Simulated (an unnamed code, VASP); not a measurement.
# CaSnCl6: PBEsol and r²SCAN

The system is a crystal of composition CaSnCl6. A relaxation of cell and atoms at the r²SCAN+rVV10 level (8 atoms, 4×4×4 k mesh) took 2.2 min in the unnamed code, on 4 threads of an Intel Xeon at 2.5 GHz (Skylake/Cascade Lake).

Starting cell: 8 atoms, space group Fm-3m, edges of 7.267 Å, angles of 60°, 33.92 Å³ per atom. Relaxation of cell and atoms, computed with the unnamed code. Further output: fields on a grid. Settings: plane waves to 500 eV with PAW; a 4×4×4 k mesh; no spin polarisation. r²SCAN+rVV10 took 2.2 min on 4 threads of an Intel Xeon at 2.5 GHz (Skylake/Cascade Lake). Result: relaxed volume 34.00 Å³/atom, gap 2.43 eV.

The cell is the same as at the start above. Single point with forces and stress, computed with VASP 6.6.1. Settings: plane waves to 520 eV with PAW (Ca_sv, Cl, Sn_d); a 4×4×4 k mesh; no spin polarisation; PBEsol. Result: gap 1.80 eV, pressure 0.0 GPa, largest force 0.019 eV/Å.

The r²SCAN+rVV10 run was launched with `dft run input.yaml --threads 4 --pin off --max-ram 4608MiB --backend cpu --events-out ev --progress --plain --runs-dir out`.

Each time is the wall time of a single run on a host shared with other jobs, which makes it rough. The unnamed code was a development build of December 2026, and later builds may differ in speed. Gaps are read on the k mesh, which can miss the band edges. The results hold for the settings shown, and need not be converged.
